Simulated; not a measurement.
Timings for Mg6N3: PBE, RPA@PBE and more

Mg6N3 has 9 atoms, and is taken here as neutral and with spin multiplicity 2. A run at the RPA@PBE/def2-TZVP level (285 basis functions) finished in 20 s, on 4 threads of an Intel Xeon Platinum 8488C (Sapphire Rapids), building on an earlier run.

Neighbour distances: Mg–Mg 2.51 to 3.15 Å, Mg–N 1.93 to 2.17 Å. Single points, computed with an electronic-structure code. Settings: def2-TZVP (285 functions); unrestricted; no search from other starts; started from an earlier run. Hardware for each run: 4 threads of an Intel Xeon Platinum 8488C (Sapphire Rapids).

Method     Energy (hartree)  Correlation energy (hartree)  Dipole (D)  Wall time  Notes
PBE-D4     −1363.96270       –                             1.71        9.0 s      also forces
r²SCAN-D4  −1364.63054       –                             –           38 s
HF         −1361.04858       –                             –           94 s
B3LYP-D4   −1364.98115       –                             –           24 s
PBE0-D4    −1364.03662       –                             –           68 s
MP2        −1362.83491       −1.78630                      –           31 s       9 frozen orbitals
RPA@PBE    −1363.75032       −2.83019                      –           20 s       9 frozen orbitals

No ratio to PBE-D4 is drawn for the higher levels, since the runs differ in settings. ⟨S²⟩ of the unrestricted determinant reaches 2.10, against 0.75 for a pure spin state.

The RPA@PBE run was launched with:
    dft run in.yaml --threads 4 --pin off --events-out ev --progress --plain --max-ram 4787MiB

Each time is the wall time of a single run on a host shared with other jobs, which makes it rough. The times of the program are those of a development build of December 2026. The results hold for the settings shown, and need not be converged.
